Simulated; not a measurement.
The cost of calculations on Si4H6

Si4H6 has 10 atoms, and is taken here with a charge of +1 and with spin multiplicity 2. A run at the PBE0-D4/def2-TZVP level (184 basis functions) finished in 4.1 s, on 4 threads of an Arm Neoverse V2, building on an earlier run. Every run below took under ten seconds.

Neighbour distances: Si–Si 2.17 to 2.38 Å, Si–H 1.50 to 1.51 Å. Single points, run with an electronic-structure code. Settings: def2-TZVP (184 functions); unrestricted; no search from other starts; started from an earlier run. Each one ran with 4 threads of an Arm Neoverse V2.

Method     Energy (hartree)  Wall time
PBE-D4     −1160.68965       2.7 s
r²SCAN-D4  −1161.17221       6.5 s
PBE0-D4    −1160.80093       4.1 s

No ratio to PBE-D4 is drawn for r²SCAN-D4 or PBE0-D4, because of a start from an earlier run.

The PBE0-D4 run was launched with:
    dft run in.yaml --threads 4 --pin off --events-out ev --progress --plain --max-ram 3916MiB

Each time is the wall time of a single run on a host shared with other jobs, which makes it rough. The times of the program are those of a development build of December 2026. Results belong to these settings; their convergence is not shown here.
